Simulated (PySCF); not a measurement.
# Timings for C5H13AlSi: HCTH407 and PBE0

C5H13AlSi (SMILES [SiH3]CC1C[CH2][AlH][CH2]1) has 20 atoms, and is taken here as neutral and with spin multiplicity 1. An NMR calculation at the PBE0/pcSseg-1 level (198 basis functions) took 54 s in PySCF, on 1 thread of an AMD EPYC 7R13 (Zen 3). Every run below took under a minute.

Neighbour distances include: Si–C 1.90 Å, Al–C 1.99 to 2.00 Å, C–C 1.53 to 1.55 Å, Si–H 1.47 Å. NMR calculations, computed with PySCF 2.14.0 (with in-house routines). Settings: pcSseg-1 (198 functions); density fitting. Each one ran with 1 thread of an AMD EPYC 7R13 (Zen 3).

| Method | Mean C shielding (ppm) | Mean H shielding (ppm) | HOMO–LUMO gap (eV) | Wall time | Notes |
| --- | --- | --- | --- | --- | --- |
| HCTH407 | 151.5 | 29.61 | 4.19 | 42 s |  |
| PBE0 | 156.2 | 29.68 | 6.05 | 54 s | also field gradients |

No cost ratio is given, since the runs differ in settings.

Times are wall-clock times, each measured once on a shared host, where other jobs can slow it. The results hold for the settings shown, and need not be converged.
